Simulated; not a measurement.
# How long does HSE06 take for In15O23F?

The system is a supercell of composition In15O23F. A run at the HSE06 level (39 atoms, 1×1×1 shifted k mesh) needed 10 min, on 8 threads of an Arm Neoverse V2, building on an earlier run.

Cell: 39 atoms, edges of 8.910 Å, angles of 109.5°, 13.96 Å³ per atom. Single points with forces, computed with an electronic-structure code. Settings: a 1×1×1 shifted k mesh; spin-polarised; total moment held. Hardware for each run: 8 threads of an Arm Neoverse V2.
- PBE (plane waves to 550 eV with PAW (an earlier set)): 24 s; gap 0.07 eV, largest force 0.034 eV/Å, net moment 2.00 μB
- r²SCAN (plane waves to 500 eV with PAW (an earlier set)): 29 s; gap 0.11 eV, largest force 0.346 eV/Å, net moment 2.00 μB
- HSE06 (plane waves to 420 eV with PAW (an earlier set); started from an earlier run; also populations, field gradients and analysis of states): 10 min; gap 0.81 eV, largest force 1.431 eV/Å, net moment 2.00 μB

No ratio to PBE is drawn for r²SCAN or HSE06, since the runs differ in settings.

The HSE06 run was launched with `dft run input.yaml --threads 8 --pin off --max-ram 18841MiB --backend cpu --events-out ev --progress --plain --runs-dir out`.

Each time is the wall time of a single run on a host shared with other jobs, which makes it rough. The times of the program are those of a development build of December 2026. With spin, its times can include a search for a lower state. Gaps lie between the cell's highest filled and lowest empty level on the k mesh. The 1×1×1 mesh is coarse, and a denser one would cost more. The results hold for the settings shown, and need not be converged.
